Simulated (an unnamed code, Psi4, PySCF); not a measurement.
# CH3NS at 17 levels of theory: results, times and hardware

CH3NS (SMILES NC=S) has 6 atoms, and is taken here as neutral and with spin multiplicity 1. A run at the CCSD(T)/aug-cc-pVDZ level (100 basis functions) took 17 s in the unnamed code, on 1 thread of an Arm Neoverse V2.

Neighbour distances: C–S 1.63 Å, C–N 1.33 Å, N–H 1.00 to 1.01 Å, C–H 1.09 Å. Single points, computed with the unnamed code. Settings: aug-cc-pVDZ (100 functions). Each one ran with 1 thread of an Arm Neoverse V2.

| Method | Energy (hartree) | Correlation energy (hartree) | HOMO–LUMO gap (eV) | Wall time | Notes |
| --- | --- | --- | --- | --- | --- |
| BLYP | −492.83410 | – | 3.10 | 6.3 s |  |
| PBE | −492.58492 | – | 3.12 | 5.4 s |  |
| r²SCAN | −492.78899 | – | 3.50 | 9.3 s |  |
| HF | −491.60788 | – | 9.66 | 2.7 s |  |
| B3LYP | −492.88880 | – | 4.76 | 5.7 s |  |
| BHLYP | −492.80740 | – | 7.18 | 6.3 s |  |
| ωB97M-V | −492.80726 | – | 8.59 | 45 s |  |
| B2PLYP | −492.63862 | – | – | 8.7 s | 7 frozen orbitals |
| MP2 | −492.06365 | −0.45577 | – | 2.9 s | 7 frozen orbitals |
| RPA@PBE | −492.30790 | −0.72901 | – | 11 s | 7 frozen orbitals |
| CCSD(T) | −492.11035 | −0.50247 | – | 17 s | 7 frozen orbitals |

With matching settings and hardware, B2PLYP took about 1.6 times as long as PBE, MP2 about 0.54 times and RPA@PBE about 1.9 times. A ratio under one can come from fewer iterations or a quieter host. No ratio to PBE is drawn for CCSD(T), since the runs differ in settings. MP2 gives 91 % of the correlation energy of CCSD(T).

The geometry is the same as above. Single points, run with Psi4 1.11. Settings: aug-cc-pVDZ (100 functions).

| Method | Energy (hartree) | Correlation energy (hartree) | HOMO–LUMO gap (eV) | Dipole (D) | Hardware | Notes |
| --- | --- | --- | --- | --- | --- | --- |
| PBE | −492.58492 | – | 3.12 | 4.31 | 1 thread, AMD EPYC 7R43 (Zen 3) |  |
| r²SCAN | −492.78902 | – | 3.50 | 4.46 | 1 thread, AMD EPYC 7R43 (Zen 3) |  |
| HF | −491.60788 | – | 9.66 | 4.85 | 1 thread, Intel Xeon at 2.7 GHz |  |
| PBE0 | −492.62093 | – | 5.21 | 4.45 | 1 thread, AMD EPYC 7R43 (Zen 3) |  |
| B2PLYP | −492.63863 | – | – | – | 1 thread, Intel Xeon Platinum 8259CL (Cascade Lake) | 7 frozen orbitals; density fitting for correlation |
| MP2 | −492.06365 | −0.45577 | – | – | 1 thread, Intel Xeon at 2.7 GHz | 7 frozen orbitals |
| MP3 | −492.08617 | −0.47829 | – | – | 1 thread, Intel Xeon Platinum 8259CL (Cascade Lake) | 7 frozen orbitals |
| CCSD | −492.09043 | −0.48255 | – | – | 1 thread, Intel Xeon at 2.7 GHz | 7 frozen orbitals |

MP2 gives 94 % of the correlation energy of CCSD.

Neighbour distances at the start: C–S 1.65 Å, C–N 1.35 Å, N–H 1.02 Å, C–H 1.11 Å. Geometry optimisations, run with the unnamed code.

| Method | Basis | Energy (hartree) | Dipole (D) | Wall time | Hardware | Notes |
| --- | --- | --- | --- | --- | --- | --- |
| PBE-D4 | def2-SVP (61 functions) | −492.37367 | 4.23 | 7.9 s | 2 threads, Intel Xeon Platinum 8259CL (Cascade Lake) |  |
| r²SCAN-D4 | def2-TZVPP (146 functions) | −492.82294 | 4.43 | 10 s | 4 threads, Intel Xeon Platinum 8259CL (Cascade Lake) |  |
| PBE0-D4 | def2-TZVPP (146 functions) | −492.65568 | 4.41 | 8.3 s | 4 threads, Intel Xeon Platinum 8375C (Ice Lake) |  |
| B2PLYP | def2-TZVPP (146 functions) | −492.69825 | – | 28 s | 4 threads, Intel Xeon Platinum 8259CL (Cascade Lake) | 7 frozen orbitals |

No ratio to PBE-D4/def2-SVP is drawn for r²SCAN-D4/def2-TZVPP, PBE0-D4/def2-TZVPP or B2PLYP/def2-TZVPP, since the runs differ in hardware and settings.

Neighbour distances: C–S 1.63 Å, C–N 1.33 Å, N–H 1.00 to 1.01 Å, C–H 1.09 Å. Single points, computed with PySCF 2.14.0.

| Method | Basis | Energy (hartree) | Correlation energy (hartree) | HOMO–LUMO gap (eV) | Dipole (D) | Hardware | Notes |
| --- | --- | --- | --- | --- | --- | --- | --- |
| PBE | aug-cc-pVDZ (100 functions) | −492.58492 | – | 3.12 | 4.31 | 1 thread, Arm Neoverse V1 |  |
| r²SCAN | aug-cc-pVDZ (100 functions) | −492.78899 | – | 3.50 | 4.46 | 1 thread, Arm Neoverse V1 |  |
| PBE0 | aug-cc-pVDZ (100 functions) | −492.62093 | – | 5.21 | 4.45 | 1 thread, Arm Neoverse V1 |  |
| B2PLYP | aug-cc-pVDZ (100 functions) | −492.63862 | – | – | – | 1 thread, Arm Neoverse V1 | 7 frozen orbitals |
| MP2 | def2-TZVP (117 functions) | −492.16827 | −0.53107 | – | – | 1 thread, Intel Xeon at 2.5 GHz (Skylake/Cascade Lake) | 7 frozen orbitals; also forces |
| CCSD(T) | aug-cc-pVDZ (100 functions) | −492.11035 | −0.50247 | – | – | 1 thread, Arm Neoverse V1 | 7 frozen orbitals |

The CCSD(T)/aug-cc-pVDZ (unnamed code) run was launched with `dft run input.yaml --threads 1 --pin off --max-ram 3480MiB --events-out events.jsonl --progress --plain --runs-dir runs`.

Each time is the wall time of a single run on a shared host, where other jobs can slow it. The unnamed code was a development build of December 2026, and later builds may differ in speed. Unless noted, its times include a search for a lower state from other starts. Results belong to these settings; their convergence is not shown here.
